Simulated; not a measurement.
# What r²SCAN and CCSD(T) cost for C3H5NS

C3H5NS (SMILES CC(S)C#N) has 10 atoms, and is taken here as neutral and with spin multiplicity 1. A run at the CCSD(T)/def2-SVP level (99 basis functions) finished in 6.6 s, on 2 threads of an Arm Neoverse V1. Every run below took under a minute.

Neighbour distances include: C–S 1.85 Å, C–N 1.16 Å, C–C 1.46 to 1.53 Å, S–H 1.35 Å. Single points, run with an electronic-structure code. Each one ran with 2 threads of an Arm Neoverse V1.
- MP2 (def2-TZVPP, 236 functions; 9 frozen orbitals): 5.4 s; energy −569.41767 hartree, correlation energy −0.86175 hartree
- CCSD(T) (def2-SVP, 99 functions; 9 frozen orbitals): 6.6 s; energy −568.99099 hartree, correlation energy −0.76830 hartree

No ratio is drawn from the two times, since the runs differ in settings.

Neighbour distances at the start include: C–S 1.80 Å, C–N 1.20 Å, C–C 1.44 to 1.55 Å, S–H 1.35 Å. Geometry optimisation, run with an electronic-structure code. Settings: def2-mTZVP (113 functions). B3LYP-D4 took 15 s on 2 threads of an AMD EPYC 9R14 (Zen 4). Result: energy −570.33655 hartree, dipole 4.55 D.

Another geometry was used too. Neighbour distances include: C–S 1.86 Å, C–N 1.14 Å, C–C 1.44 to 1.52 Å, S–H 1.33 Å. Single point, computed with an electronic-structure code. Settings: def2-SVP (99 functions); no search from other starts. r²SCAN-D4 took 1.7 s on 2 threads of an Arm Neoverse V1. Result: energy −569.86099 hartree.

The CCSD(T)/def2-SVP run was launched with `dft run input.yaml --threads 2 --pin off --max-ram 4350MiB --events-out events.jsonl --progress --plain --runs-dir runs`.

Times are wall-clock times, each measured once on a shared host, where other jobs can slow it. The program was a development build of December 2026, and later builds may differ in speed. Unless noted, its times include a search for a lower state from other starts. Results belong to these settings; their convergence is not shown here.
